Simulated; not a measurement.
CH7BO3: results and run times by method

CH7BO3 has 12 atoms, and is taken here as neutral and with spin multiplicity 1. A run at the CCSD(T)/def2-TZVPP level (253 basis functions) needed 63 s, on 8 threads of an Intel Xeon Platinum 8259CL (Cascade Lake). Every run below took under five minutes.

Neighbour distances include: C–O 1.42 Å, B–O 1.38 to 1.58 Å, O–H 0.96 to 1.19 Å, C–H 1.09 Å. The geometry comes from a search for a transition state. Single points, computed with an electronic-structure code. Hardware for each run: 8 threads of an Intel Xeon Platinum 8259CL (Cascade Lake).

Method     Basis                       Energy (hartree)  Correlation energy (hartree)  HOMO–LUMO gap (eV)  Wall time  Notes
LDA        def2-TZVPP (253 functions)  −290.72829        –                             –                   1.1 s
PBE-D4     def2-TZVPP (253 functions)  −292.67847        –                             –                   1.6 s
B97M-V     def2-TZVPP (253 functions)  −292.94911        –                             –                   4.6 s
r²SCAN-D4  def2-TZVPP (253 functions)  −292.86036        –                             –                   2.5 s
HF         STO-3G (32 functions)       −287.34655        –                             –                   0.15 s
B3LYP-D4   def2-TZVPP (253 functions)  −293.03089        –                             –                   1.7 s
PBE0-D4    def2-TZVPP (253 functions)  −292.68763        –                             8.85                2.0 s
ωB97M-V    def2-TZVPP (253 functions)  −292.89835        –                             –                   4.4 s
PBE-QIDH   def2-TZVPP (253 functions)  −292.64410        –                             –                   3.6 s      5 frozen orbitals
MP2        def2-QZVPP (495 functions)  −292.49798        −1.11882                      –                   15 s       5 frozen orbitals
RPA@PBE    def2-TZVPP (253 functions)  −292.94307        −1.63740                      –                   3.3 s      5 frozen orbitals
CCSD(T)    def2-TZVPP (253 functions)  −292.47038        −1.10520                      –                   63 s       5 frozen orbitals

At the same numerical settings on the same kind of machine, PBE-QIDH/def2-TZVPP took about 2.3 times as long as PBE-D4/def2-TZVPP, RPA@PBE/def2-TZVPP about 2.1 times and CCSD(T)/def2-TZVPP about 41 times. No ratio to PBE-D4/def2-TZVPP is drawn for MP2/def2-QZVPP, since the runs differ in settings.

The CCSD(T)/def2-TZVPP run was launched with:
    dft run in.yaml --threads 8 --pin off --events-out ev --progress --plain --max-ram 19148MiB

Each time is the wall time of a single run on a host shared with other jobs, which makes it rough. The times of the program are those of a development build of December 2026. Unless noted, its times include a search for a lower state from other starts. The results hold for the settings shown, and need not be converged.
